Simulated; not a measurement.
# Timings for AgO: PBE and r²SCAN

The system is a crystal of composition AgO. A run at the r²SCAN level (2 atoms, 16×16×16 k mesh) took 20 s, on 1 thread of an AMD EPYC 7B13 (Zen 3).

Starting cell: 2 atoms, space group Fmmm, edges of 3.485, 3.411 and 3.166 Å, angles of 63.9°, 61.5° and 54.6°, 13.13 Å³ per atom. Relaxation of cell and atoms, run with an electronic-structure code. Further output: fields on a grid. Settings: plane waves to 420 eV with PAW; a 16×16×16 k mesh; no spin polarisation. PBE took 3.0 min on 1 thread of an AMD EPYC 7B13 (Zen 3). Result: relaxed volume 12.75 Å³/atom, no gap.

Another cell: 2 atoms, space group Fm-3m, edges of 3.305, 3.305 and 3.303 Å, angles of 60°, 12.75 Å³ per atom. Single point with forces and stress, computed with an electronic-structure code. Settings: plane waves to 500 eV with PAW; a 16×16×16 k mesh; no spin polarisation. r²SCAN took 20 s on 1 thread of an AMD EPYC 7B13 (Zen 3). Result: no gap, pressure −5.3 GPa.

The r²SCAN run was launched with `dft run input.yaml --threads 1 --pin off --max-ram 2560MiB --backend cpu --events-out ev --progress --plain --runs-dir out`.

Each time is the wall time of a single run on a host shared with other jobs, which makes it rough. The times of the program are those of a development build of December 2026. Results belong to these settings; their convergence is not shown here.
